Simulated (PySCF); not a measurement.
# C7H6O2: results and run times by method

C7H6O2 (SMILES Oc1cccc2c1C2O) has 15 atoms, and is taken here as neutral and with spin multiplicity 1. An NMR calculation at the PBE0/pcSseg-1 level (183 basis functions) took 27 s in PySCF, on 1 thread of an Arm Neoverse V2. Every run below took under a minute.

Neighbour distances: C–O 1.36 to 1.39 Å, C–C 1.36 to 1.49 Å, O–H 0.96 to 0.97 Å, C–H 1.08 to 1.09 Å. NMR calculations with field gradients, run with PySCF 2.14.0 (with in-house routines). Settings: density fitting. Each one ran with 1 thread of an Arm Neoverse V2.

| Method | Basis | Mean C shielding (ppm) | Mean H shielding (ppm) | HOMO–LUMO gap (eV) | Wall time | Notes |
| --- | --- | --- | --- | --- | --- | --- |
| BP86 | 6-31G* (138 functions) | 83.3 | 27.33 | 4.67 | 26 s | also a triplet excitation |
| PBE0 | pcSseg-1 (183 functions) | 64.6 | 26.30 | 6.59 | 27 s |  |

No cost ratio is given, since the runs differ in settings.

Each time is the wall time of a single run on a shared host, where other jobs can slow it. The results hold for the settings shown, and need not be converged.
